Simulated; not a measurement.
Timings for C5H8OS: r²SCAN, CCSD(T) and more

C5H8OS (SMILES CC(S)=C1CCO1) has 15 atoms, and is taken here as neutral and with spin multiplicity 1. A run at the CCSD(T)/def2-SVP level (142 basis functions) needed 51 s, on 2 threads of an Arm Neoverse V2. Every run below took under a minute.

Neighbour distances include: C–S 1.78 Å, C–O 1.38 to 1.45 Å, C–C 1.34 to 1.54 Å, S–H 1.36 Å. Single points, computed with an electronic-structure code. Each one ran with 2 threads of an Arm Neoverse V2.

Method   Basis                       Energy (hartree)  Correlation energy (hartree)  Wall time  Notes
MP2      def2-TZVPP (340 functions)  −667.68065        −1.23646                      17 s       11 frozen orbitals
CCSD(T)  def2-SVP (142 functions)    −667.09793        −1.09731                      51 s       11 frozen orbitals

No ratio is drawn from the two times, since the runs differ in settings.

Another geometry was used too. Neighbour distances include: C–S 1.78 Å, C–O 1.39 to 1.43 Å, C–C 1.33 to 1.53 Å, S–H 1.33 Å. Single point, run with an electronic-structure code. Settings: def2-SVP (142 functions); no search from other starts. r²SCAN-D4 took 3.6 s on 2 threads of an Arm Neoverse V2. Result: energy −668.19932 hartree, HOMO–LUMO gap 4.83 eV.

The CCSD(T)/def2-SVP run was launched with:
    dft run input.yaml --threads 2 --pin off --max-ram 5220MiB --events-out events.jsonl --progress --plain --runs-dir runs

Times are wall-clock times, each measured once on a shared host, where other jobs can slow it. The times of the program are those of a development build of December 2026. Unless noted, its times include a search for a lower state from other starts. Results belong to these settings; their convergence is not shown here.
